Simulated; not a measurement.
# BGeSiH2Br at 2 levels of theory: results, times and hardware

BGeSiH2Br has 6 atoms, and is taken here as neutral and with spin multiplicity 1. A run at the r²SCAN-D4/def2-SVP level (106 basis functions) finished in 1.3 s, on 2 threads of an Intel Xeon Platinum 8375C (Ice Lake). Every run below took under ten seconds.

Neighbour distances: Ge–Br 2.41 Å, B–Ge 2.22 Å, B–Si 1.92 Å, B–H 1.19 to 1.20 Å. Single points, run with an electronic-structure code. Each one ran with 2 threads of an Intel Xeon Platinum 8375C (Ice Lake).
- r²SCAN-D4 (def2-SVP, 106 functions; no search from other starts): 1.3 s; energy −4965.91226 hartree, HOMO–LUMO gap 1.06 eV
- HF (STO-3G, 52 functions): 0.61 s; energy −4907.47666 hartree

No cost ratio is given, since the runs differ in settings.

The r²SCAN-D4/def2-SVP run was launched with `dft run input.yaml --threads 2 --pin off --max-ram 4350MiB --events-out events.jsonl --progress --plain --runs-dir runs`.

Times are wall-clock times, each measured once on a host shared with other jobs, which makes it rough. The program was a development build of December 2026, and later builds may differ in speed. Unless noted, its times include a search for a lower state from other starts. The results hold for the settings shown, and need not be converged.
